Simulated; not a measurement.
Timings for SiHO2Cl: PBE, CCSD(T) and more

SiHO2Cl has 5 atoms, and is taken here as neutral and with spin multiplicity 1. A run at the CCSD(T)/def2-SVP level (69 basis functions) took 2.1 s, on 1 thread of an Arm Neoverse V1. Every run below took under ten seconds.

Neighbour distances: Si–Cl 2.03 Å, Si–O 1.53 to 1.64 Å, O–H 0.97 Å. Single points, computed with an electronic-structure code. Settings: def2-SVP (69 functions). Each run used 1 thread of an Arm Neoverse V1.

Method   Energy (hartree)  Correlation energy (hartree)  Wall time  Notes
PBE      −899.99229        –                             1.1 s
r²SCAN   −900.35700        –                             2.9 s
HF       −898.46933        –                             0.48 s
B3LYP    −900.50826        –                             1.6 s
PBE0-D4  −900.05134        –                             1.6 s
ωB97M-V  −900.40494        –                             7.8 s
B2PLYP   −900.08530        –                             2.6 s      12 frozen orbitals
MP2      −899.06507        −0.59573                      0.58 s     12 frozen orbitals
RPA@PBE  −899.32528        −0.90138                      2.1 s      12 frozen orbitals
CCSD(T)  −899.09691        −0.62757                      2.1 s      12 frozen orbitals

At the same numerical settings on the same kind of machine, B3LYP took about 1.6 times as long as PBE, B2PLYP about 2.5 times and RPA@PBE about 2.0 times. No ratio to PBE is drawn for the other higher levels, since the runs differ in settings. MP2 gives 95 % of the correlation energy of CCSD(T).

The CCSD(T) run was launched with:
    dft run molecule.yaml --threads 1 --pin off --max-ram 3480MiB --events-out events.jsonl --progress --plain --runs-dir runs

Times are wall-clock times, each measured once on a shared host, where other jobs can slow it. The times of the program are those of a development build of December 2026. Unless noted, its times include a search for a lower state from other starts. The results hold for the settings shown, and need not be converged.
